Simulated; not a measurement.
# CH6Cl2GeSi: results and run times by method

CH6Cl2GeSi (SMILES C[Si](Cl)(Cl)[GeH3]) has 11 atoms, and is taken here as neutral and with spin multiplicity 1. A run at the CCSD(T)/def2-TZVPP level (289 basis functions) took 7.2 min, on 4 threads of an Arm Neoverse V2.

Neighbour distances include: Ge–Si 2.38 Å, Si–Cl 2.06 Å, Si–C 1.85 Å, Ge–H 1.53 to 1.54 Å. Single points, computed with an electronic-structure code. Each one ran with 4 threads of an Arm Neoverse V2.

| Method | Basis | Energy (hartree) | Correlation energy (hartree) | HOMO–LUMO gap (eV) | Dipole (D) | Wall time | Notes |
| --- | --- | --- | --- | --- | --- | --- | --- |
| LDA | def2-TZVPP (289 functions) | −3321.09305 | – | 5.81 | – | 2.0 s |  |
| revPBE-D4 | def2-TZVPP (289 functions) | −3328.41255 | – | 5.97 | – | 3.3 s |  |
| B97M-V | def2-TZVPP (289 functions) | −3328.09693 | – | 6.53 | – | 15 s |  |
| r²SCAN-D4 | def2-TZVPP (289 functions) | −3328.67371 | – | 6.49 | 1.92 | 8.5 s | also forces |
| CAM-B3LYP-D4 | def2-TZVPP (289 functions) | −3328.92667 | – | 10.31 | – | 7.5 s |  |
| HSE06-D4 | def2-TZVPP (289 functions) | −3328.03856 | – | 7.18 | – | 7.0 s |  |
| PBE0-D4 | def2-TZVPP (289 functions) | −3328.06352 | – | 7.95 | – | 6.5 s |  |
| B2PLYP | def2-TZVPP (289 functions) | −3327.99674 | – | – | – | 9.5 s | 25 frozen orbitals |
| MP2 | def2-QZVPP (536 functions) | −3326.17807 | −1.26298 | – | – | 38 s | 25 frozen orbitals |
| RPA@PBE | def2-TZVPP (289 functions) | −3326.32424 | −1.56470 | – | – | 7.5 s | 25 frozen orbitals |
| CCSD(T) | def2-TZVPP (289 functions) | −3325.87808 | −1.04133 | – | – | 7.2 min | 25 frozen orbitals |

With matching settings and hardware, B2PLYP/def2-TZVPP took about 4.7 times as long as LDA/def2-TZVPP, RPA@PBE/def2-TZVPP about 3.7 times and CCSD(T)/def2-TZVPP about 210 times. No ratio to LDA/def2-TZVPP is drawn for r²SCAN-D4/def2-TZVPP or MP2/def2-QZVPP, since the runs differ in settings.

The CCSD(T)/def2-TZVPP run was launched with `dft run in.yaml --threads 4 --pin off --events-out ev --progress --plain --max-ram 11315MiB`.

Each time is the wall time of a single run on a host shared with other jobs, which makes it rough. The times of the program are those of a development build of December 2026. Unless noted, its times include a search for a lower state from other starts. Results belong to these settings; their convergence is not shown here.
